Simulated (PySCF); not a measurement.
# The cost of calculations on C5H8BFSe

C5H8BFSe has 16 atoms, and is taken here as neutral and with spin multiplicity 1. An NMR calculation at the PBE0/pcSseg-1 level (200 basis functions) took 64 s in PySCF, on 1 thread of an Arm Neoverse V1.

Neighbour distances include: C–Se 2.00 to 2.04 Å, B–Se 2.54 Å, C–F 1.36 Å, C–C 1.33 to 1.53 Å. NMR calculation with field gradients, run with PySCF 2.14.0 (with in-house routines). Settings: pcSseg-1 (200 functions); density fitting. PBE0 took 64 s on 1 thread of an Arm Neoverse V1. Result: mean C shielding 92.7 ppm, mean H shielding 26.63 ppm, HOMO–LUMO gap 5.24 eV.

Another geometry was used too. Neighbour distances include: C–Se 2.00 to 2.04 Å, B–Se 2.53 Å, C–F 1.36 Å, C–C 1.33 to 1.53 Å. NMR calculation, computed with PySCF 2.14.0 (with in-house routines). Settings: pcSseg-1 (200 functions); density fitting. CAM-B3LYP took 45 s on 1 thread of an Arm Neoverse V1. Result: mean C shielding 89.8 ppm, mean H shielding 26.79 ppm, HOMO–LUMO gap 7.62 eV.

Times are wall-clock times, each measured once on a shared host, where other jobs can slow it. The results hold for the settings shown, and need not be converged.
